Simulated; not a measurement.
# The cost of calculations on Ta4Mo

The system is a crystal of composition Ta4Mo. A run at the r²SCAN level (5 atoms, 12×12×12 k mesh) took 2.6 min, on 1 thread of an AMD EPYC 9R45 (Zen 5). Every run below took under five minutes.

Cell: 5 atoms, space group R-3m, edges of 4.639, 4.639 and 5.454 Å, angles of 115.2°, 115.2° and 60°, 17.71 Å³ per atom. Single points with forces, stress, bands on a path, DOS, Bader charges, populations and fields on a grid, computed with an electronic-structure code. Settings: a 12×12×12 k mesh; no spin polarisation. Each run used 1 thread of an AMD EPYC 9R45 (Zen 5).

| Method | Basis | Gap (eV) | Pressure (GPa) | Largest force (eV/Å) | Wall time |
| --- | --- | --- | --- | --- | --- |
| PBE | PAW, 420 eV | none | 0.0 | 0.001 | 96 s |
| PBEsol | PAW, 420 eV | none | −7.0 | 0.005 | 96 s |
| r²SCAN | PAW, 500 eV | none | −2.8 | 0.124 | 2.6 min |

No ratio to PBE is drawn for r²SCAN, since the runs differ in settings.

The r²SCAN run was launched with `dft run input.yaml --threads 1 --pin off --max-ram 2560MiB --backend cpu --events-out ev --progress --plain --runs-dir out`.

Each time is the wall time of a single run on a host shared with other jobs, which makes it rough. The times of the program are those of a development build of December 2026. The results hold for the settings shown, and need not be converged.
